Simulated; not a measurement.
# C5H3F2N: results and run times by method

C5H3F2N (SMILES N#CC1=C(F)CC1F) has 11 atoms, and is taken here as neutral and with spin multiplicity 1. A run at the r²SCAN-D4/def2-SVP level (127 basis functions) finished in 3.3 s, on 2 threads of an Arm Neoverse V1. Every run below took under ten seconds.

Neighbour distances: C–F 1.32 to 1.36 Å, C–N 1.15 Å, C–C 1.34 to 1.55 Å, C–H 1.09 Å. Single points, run with an electronic-structure code. Each one ran with 2 threads of an Arm Neoverse V1.

| Method | Basis | Energy (hartree) | Wall time | Notes |
| --- | --- | --- | --- | --- |
| r²SCAN-D4 | def2-SVP (127 functions) | −446.12897 | 3.3 s | no search from other starts |
| HF | STO-3G (43 functions) | −438.51011 | 0.28 s |  |

No cost ratio is given, since the runs differ in settings.

The r²SCAN-D4/def2-SVP run was launched with `dft run input.yaml --threads 2 --pin off --max-ram 4350MiB --events-out events.jsonl --progress --plain --runs-dir runs`.

Each time is the wall time of a single run on a host shared with other jobs, which makes it rough. The program was a development build of December 2026, and later builds may differ in speed. Unless noted, its times include a search for a lower state from other starts. Results belong to these settings; their convergence is not shown here.
